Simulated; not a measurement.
# What r²SCAN and CCSD(T) cost for C6H8OS

C6H8OS (SMILES C=C(C=O)CC(C)=S) has 16 atoms, and is taken here as neutral and with spin multiplicity 1. A run at the CCSD(T)/def2-SVP level (156 basis functions) took 75 s, on 2 threads of an Arm Neoverse V2. Every run below took under five minutes.

Neighbour distances: C–S 1.63 Å, C–O 1.21 Å, C–C 1.35 to 1.53 Å, C–H 1.09 to 1.12 Å. Single points, run with an electronic-structure code. Each run used 2 threads of an Arm Neoverse V2.

| Method | Basis | Energy (hartree) | Correlation energy (hartree) | Wall time | Notes |
| --- | --- | --- | --- | --- | --- |
| MP2 | def2-TZVPP (371 functions) | −705.71871 | −1.37770 | 23 s | 12 frozen orbitals |
| CCSD(T) | def2-SVP (156 functions) | −705.08720 | −1.22939 | 75 s | 12 frozen orbitals |

No cost ratio is given, since the runs differ in settings.

Another geometry was used too. Neighbour distances: C–S 1.62 Å, C–O 1.20 Å, C–C 1.33 to 1.51 Å, C–H 1.08 to 1.11 Å. Single point, computed with an electronic-structure code. Settings: def2-SVP (156 functions); no search from other starts. r²SCAN-D4 took 3.9 s on 2 threads of an Arm Neoverse V2. Result: energy −706.26201 hartree, HOMO–LUMO gap 2.18 eV.

The CCSD(T)/def2-SVP run was launched with `dft run input.yaml --threads 2 --pin off --max-ram 5220MiB --events-out events.jsonl --progress --plain --runs-dir runs`.

Times are wall-clock times, each measured once on a shared host, where other jobs can slow it. The program was a development build of December 2026, and later builds may differ in speed. Unless noted, its times include a search for a lower state from other starts. The results hold for the settings shown, and need not be converged.
